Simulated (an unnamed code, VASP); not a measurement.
What HSE06 cost for Sn24HO48

The system is a supercell of composition Sn24HO48 with a charge of +1 per cell. A relaxation of the atoms at the HSE06 level (73 atoms, 1×1×1 shifted k mesh) needed 31 s in the unnamed code, on one NVIDIA GB200 GPU and 8 threads of an Arm Neoverse V2.

Starting cell: 73 atoms, edges of 9.538, 9.538 and 9.636 Å, angles of 90°, 12.01 Å³ per atom. Relaxation of the atoms, run with the unnamed code. Further output: populations and analysis of states. Settings: plane waves to 420 eV with PAW; a 1×1×1 shifted k mesh; no spin polarisation; symmetry off. HSE06 took 31 s on one NVIDIA GB200 GPU and 8 threads of an Arm Neoverse V2. Result: gap 4.02 eV.

The cell is the same as at the start above. Single point with forces and stress, run with VASP 6.6.1. Settings: plane waves to 520 eV with PAW (H, O, Sn_d); a 1×1×1 shifted k mesh; no spin polarisation; symmetry off; PBEsol with 4 MPI ranks on an Intel Xeon Platinum 8259CL (Cascade Lake). Result: largest force 0.127 eV/Å.

The HSE06 run was launched with:
    dft run in.yaml --threads 8 --pin off --max-ram 118750MiB --runs-dir r --events-out ev --progress --plain --backend cuda --devices 0, --max-vram 170GiB

Times are wall-clock times, each measured once on a host shared with other jobs, which makes it rough. Other jobs may have used the GPU too. The times of the unnamed code are those of a development build of December 2026. Gaps lie between the cell's highest filled and lowest empty level on the k mesh. Results belong to these settings; their convergence is not shown here.
